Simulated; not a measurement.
# C3H11BO at 2 levels of theory: results, times and hardware

C3H11BO has 16 atoms, and is taken here with a charge of −1 and with spin multiplicity 2. A run at the RPA@HF/aug-pcseg-2 level (483 basis functions) needed 5.8 min, on 4 threads of an AMD EPYC 7B13 (Zen 3). Every run below took under ten minutes.

Neighbour distances include: C–O 1.43 Å, B–O 1.71 Å, B–C 1.60 Å, O–H 0.96 Å. Single point, run with an electronic-structure code. Settings: aug-pcseg-2 (483 functions); unrestricted. RPA@HF (5 frozen orbitals) took 5.8 min on 4 threads of an AMD EPYC 7B13 (Zen 3). Result: energy −220.74658 hartree, correlation energy −1.14059 hartree.

Another geometry was used too. Neighbour distances include: C–O 1.42 Å, B–O 1.71 Å, B–C 1.60 to 1.61 Å, O–H 0.97 Å. Single point, run with an electronic-structure code. Settings: def2-SVPD (191 functions); unrestricted; no search from other starts. PBE0 took 7.8 s on 2 threads of an Arm Neoverse V2. Result: energy −220.54803 hartree.

The RPA@HF/aug-pcseg-2 run was launched with `dft run in.yaml --threads 4 --pin off --events-out ev --progress --plain --max-ram 10444MiB`.

Times are wall-clock times, each measured once on a shared host, where other jobs can slow it. The program was a development build of December 2026, and later builds may differ in speed. Unless noted, its times include a search for a lower state from other starts. The results hold for the settings shown, and need not be converged.
